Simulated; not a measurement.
# How long does HSE06 take for B33As31?

The system is a supercell of composition B33As31 with a charge of +2 per cell. A run at the HSE06 level (64 atoms, 1×1×1 shifted k mesh) took 24 s, on one NVIDIA GB300 GPU and 8 threads of an Arm Neoverse V2. Every run below took under a minute.

Cell: 64 atoms, edges of 9.536 Å, angles of 90°, 13.55 Å³ per atom. Single point with forces, populations and analysis of states, run with an electronic-structure code. Settings: plane waves to 420 eV with PAW; a 1×1×1 shifted k mesh; no spin polarisation; symmetry off. HSE06 took 24 s on one NVIDIA GB300 GPU and 8 threads of an Arm Neoverse V2. Result: largest force 0.317 eV/Å.

At one k point in this cell, the results of HSE06 may be off.

Starting cell: 64 atoms, edges of 9.536 Å, angles of 90°, 13.55 Å³ per atom. Its atoms' positions may differ from those above. Relaxation of the atoms, run with an electronic-structure code. Further output: populations. Settings: plane waves to 420 eV with PAW; a 1×1×1 shifted k mesh; no spin polarisation; symmetry off. PBEsol took 6.3 s on one NVIDIA GB300 GPU and 8 threads of an Arm Neoverse V2. Result: gap 0.69 eV.

The HSE06 run was launched with `dft run in.yaml --threads 8 --pin off --max-ram 118750MiB --runs-dir r --events-out ev --progress --plain --backend cuda --devices 0,`.

Times are wall-clock times, each measured once on a host shared with other jobs, which makes it rough. Other jobs may have used the GPU too. The times of the program are those of a development build of December 2026. Gaps lie between the cell's highest filled and lowest empty level on the k mesh. Results belong to these settings; their convergence is not shown here.
